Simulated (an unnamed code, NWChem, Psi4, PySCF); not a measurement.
How long does CCSD(T) take for AlI?

AlI has 2 atoms, and is taken here with a charge of +1 and with spin multiplicity 2. A run at the CCSD(T)/def2-TZVPPD level (107 basis functions) took 42 s in the unnamed code, on 1 thread of an Arm Neoverse V1.

Neighbour distances: Al–I 2.54 Å. Single points, computed with the unnamed code. Settings: unrestricted. Each run used 1 thread of an Arm Neoverse V1.

Method    Basis                        Energy (hartree)  Correlation energy (hartree)  Wall time  Notes
BLYP      def2-TZVPPD (107 functions)  −539.82868        –                             20 s       core potential
PBE       def2-TZVPPD (107 functions)  −539.72269        –                             15 s       core potential
r²SCAN    def2-TZVPPD (107 functions)  −539.95525        –                             33 s       core potential
HF        def2-TZVPPD (107 functions)  −538.34769        –                             6.6 s      core potential
B3LYP     def2-TZVPPD (107 functions)  −539.98376        –                             14 s       core potential
PBE0      def2-TZVPPD (107 functions)  −539.76649        –                             12 s       core potential
ωB97M-V   def2-TZVPPD (107 functions)  −539.83590        –                             91 s       core potential
B2PLYP    def2-TZVPPD (107 functions)  −539.58665        –                             24 s       9 frozen orbitals; core potential
MP2       def2-TZVPPD (107 functions)  −538.86781        −0.52012                      11 s       9 frozen orbitals; core potential
RPA@PBE   def2-TZVPPD (107 functions)  −539.01205        −0.68892                      26 s       9 frozen orbitals; core potential
CCSD(T)   def2-TZVPPD (107 functions)  −538.85947        −0.51178                      42 s       9 frozen orbitals; core potential
CCSDT     STO-3G (36 functions)        −7089.60479       −0.03655                      3.3 s      23 frozen orbitals
CCSDT(Q)  STO-3G (36 functions)        −7089.60480       −0.03656                      6.3 s      23 frozen orbitals
CCSDTQ    STO-3G (36 functions)        −7089.60475       −0.03651                      1.7 min    23 frozen orbitals
full CI   STO-3G (36 functions)        −7089.60473       –                             2.1 s      23 frozen orbitals

No ratio to PBE/def2-TZVPPD is drawn for the higher levels, because of different settings or searches for a lower state. MP2/def2-TZVPPD gives 102 % of the correlation energy of CCSD(T)/def2-TZVPPD.

The geometry is the same as above. Single points, run with Psi4 1.11. Settings: def2-TZVPPD (107 functions); unrestricted; core potential.

Method      Energy (hartree)  Correlation energy (hartree)  Notes
revPBE      −539.86215        –                             also forces
TPSS        −539.77610        –                             also forces
HF          −538.34769        –
HSE06       −539.78028        –                             also forces
DSD-PBEP86  −539.28729        –                             9 frozen orbitals; density fitting for correlation
MP2         −538.86781        −0.52012                      9 frozen orbitals
MP3         −538.83617        −0.48849                      9 frozen orbitals
CCSD        −538.84651        −0.49883                      9 frozen orbitals

MP2 gives 104 % of the correlation energy of CCSD.

The geometry is the same as above. Single points, run with PySCF 2.14.0. Settings: STO-3G (36 functions); unrestricted.

Method   Energy (hartree)  Correlation energy (hartree)  Notes
PBE      −7091.36613       –
r²SCAN   −7092.30415       –
HF       −7089.56824       –
PBE0     −7091.75727       –
B2PLYP   −7091.53584       –                             23 frozen orbitals
MP2      −7089.58886       −0.02062                      23 frozen orbitals
CISD     −7089.60366       −0.03543                      23 frozen orbitals
CCSD(T)  −7089.60440       −0.03616                      23 frozen orbitals
CCSDT    −7089.60479       −0.03655                      23 frozen orbitals

CCSDT lies 0.39 millihartree below CCSD(T).

The geometry is the same as above. Single points, run with NWChem 7.3.0. Settings: def2-TZVPPD (107 functions); unrestricted; core potential.

Method  Energy (hartree)  Correlation energy (hartree)  Notes
PBE     −539.67680        –
r²SCAN  −539.90433        –
HF      −538.34769        –
ωB97X   −539.89981        –
B2PLYP  −539.58665        –                             9 frozen orbitals
MP2     −538.86781        −0.52012                      9 frozen orbitals

The CCSD(T)/def2-TZVPPD run was launched with:
    dft run input.yaml --threads 1 --pin off --max-ram 3480MiB --events-out events.jsonl --progress --plain --runs-dir runs

Each time is the wall time of a single run on a shared host, where other jobs can slow it. The times of the unnamed code are those of a development build of December 2026. Unless noted, its times include a search for a lower state from other starts. Results belong to these settings; their convergence is not shown here.
